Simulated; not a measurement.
# C2H7NSi: results and run times by method

C2H7NSi (SMILES C[SiH]1CN1) has 11 atoms, and is taken here as neutral and with spin multiplicity 3, which need not be its ground state. A run at the CCSD(T)/def2-SVP level (95 basis functions) finished in 2.5 min, on 1 thread of an Intel Xeon Platinum 8175M (Skylake). Every run below took under five minutes.

Neighbour distances include: Si–N 1.72 Å, Si–C 1.83 to 1.86 Å, C–N 1.50 Å, Si–H 1.48 Å. Single points, run with an electronic-structure code. Settings: def2-SVP (95 functions); unrestricted. Each one ran with 1 thread of an Intel Xeon Platinum 8175M (Skylake).

| Method | Energy (hartree) | Correlation energy (hartree) | Wall time | Notes |
| --- | --- | --- | --- | --- |
| PBE | −423.92446 | – | 23 s |  |
| revPBE | −424.15561 | – | 19 s |  |
| r²SCAN | −424.14650 | – | 38 s |  |
| HF | −422.76712 | – | 17 s |  |
| B3LYP | −424.26934 | – | 34 s |  |
| BHLYP | −424.15331 | – | 24 s |  |
| PBE0 | −423.96795 | – | 34 s |  |
| MP2 | −423.29549 | −0.52838 | 10 s | 8 frozen orbitals |
| CCSD(T) | −423.37522 | −0.60810 | 2.5 min | 8 frozen orbitals |

No ratio to PBE is drawn for the higher levels, because of different settings or searches for a lower state. MP2 gives 87 % of the correlation energy of CCSD(T).

The CCSD(T) run was launched with `dft run run.yaml --threads 1 --pin off --max-ram 2610MiB --events-out events.jsonl --progress --plain --runs-dir runs`.

Times are wall-clock times, each measured once on a shared host, where other jobs can slow it. The program was a development build of December 2026, and later builds may differ in speed. Unless noted, its times include a search for a lower state from other starts. Results belong to these settings; their convergence is not shown here.
